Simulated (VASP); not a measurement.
# The cost of calculations on NbH2

The system is a crystal of composition NbH2. A relaxation of cell and atoms at the r²SCAN level (3 atoms, 16×16×16 k mesh) needed 4.0 min in VASP, with 1 MPI rank on an Intel Xeon 6975P-C (Granite Rapids). Every run below took under five minutes.

Starting cell: 3 atoms, space group Fm-3m, edges of 3.227 Å, angles of 60°, 7.92 Å³ per atom. Relaxations of cell and atoms, run with VASP 6.6.1. Settings: plane waves to 600 eV with PAW (H, Nb_sv); a 16×16×16 k mesh; no spin polarisation.

| Method | Relaxed volume (Å³/atom) | Gap (eV) | Wall time | Hardware |
| --- | --- | --- | --- | --- |
| PBE | 7.88 | none | 88 s | 1 MPI rank, AMD EPYC 9R45 (Zen 5) |
| PBEsol | 7.67 | none | 2.7 min | 1 MPI rank, Intel Xeon Platinum 8375C (Ice Lake) |
| r²SCAN | 7.83 | none | 4.0 min | 1 MPI rank, Intel Xeon 6975P-C (Granite Rapids) |

No ratio to PBE is drawn for r²SCAN, since the runs differ in hardware and settings. The cell relaxes to 7.83 Å³ per atom with r²SCAN, against 7.88 with PBE. The time of r²SCAN includes a first step with PBE, which took 20 s.

Each step of the r²SCAN run was launched with `mpirun -np 1 vasp_std > vasp.out`.

Each time is the wall time of a single run on a host shared with other jobs, which makes it rough. Results belong to these settings; their convergence is not shown here.
